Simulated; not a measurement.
How long does HSE06 take for CuAlSe2?

The system is a crystal of composition CuAlSe2. A run at the HSE06 level (4 atoms, 4×4×4 k mesh) finished in 36 s, on 4 threads of an Arm Neoverse N1. Every run below took under a minute.

Cell: 4 atoms, space group R-3m, edges of 6.469 Å, angles of 33°, 17.89 Å³ per atom. Single points with forces and stress, run with an electronic-structure code. Settings: plane waves to 420 eV with PAW; no spin polarisation. Hardware for each run: 4 threads of an Arm Neoverse N1.

Method  k mesh  Gap (eV)  Pressure (GPa)  Largest force (eV/Å)  Wall time
PBE     6×6×6   none      1.9             0.145                 2.7 s
HSE06   4×4×4   0.59      0.4             0.383                 36 s

No ratio is drawn from the two times, since the runs differ in settings.

The HSE06 run was launched with:
    dft run input.yaml --threads 4 --pin off --max-ram 3686MiB --backend cpu --events-out ev --progress --plain --runs-dir out

Times are wall-clock times, each measured once on a shared host, where other jobs can slow it. The times of the program are those of a development build of December 2026. Gaps are read on the k mesh, which can miss the band edges. The results hold for the settings shown, and need not be converged.
